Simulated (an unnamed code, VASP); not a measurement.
# What G₀W₀@PBE cost for KInSe2

The system is a crystal of composition KInSe2. A run at the G₀W₀@PBE level (4 atoms, 4×4×4 k mesh) finished in 11 min in the unnamed code, on 2 threads of an Arm Neoverse V2.

Cell: 4 atoms, space group R-3m, edges of 7.958 Å, angles of 29.7°, 27.36 Å³ per atom. Single point, run with the unnamed code. Settings: plane waves to 420 eV with PAW; a 4×4×4 k mesh; no spin polarisation. G₀W₀@PBE (411 empty bands; screening to 140 eV; contour deformation) took 11 min on 2 threads of an Arm Neoverse V2. Result: gap 1.97 eV.

The 1.97 eV of G₀W₀@PBE is a quasiparticle gap; its starting point has 1.20 eV.

Another cell: 4 atoms, space group R-3m, edges of 4.137, 4.137 and 7.755 Å, angles of 105.5°, 105.5° and 60°, 27.34 Å³ per atom. Single point with forces and stress, run with VASP 6.6.1. Settings: plane waves to 550 eV with PAW (In_d, K_sv, Se); a 7×7×7 k mesh; no spin polarisation. r²SCAN result: gap 1.63 eV, pressure −0.1 GPa.

The G₀W₀@PBE run was launched with `dft run input.yaml --threads 2 --pin off --max-ram 3686MiB --backend cpu --events-out ev --progress --plain --runs-dir out`.

Times are wall-clock times, each measured once on a shared host, where other jobs can slow it. The times of the unnamed code are those of a development build of December 2026. Gaps are read on the k mesh, which can miss the band edges. The results hold for the settings shown, and need not be converged.
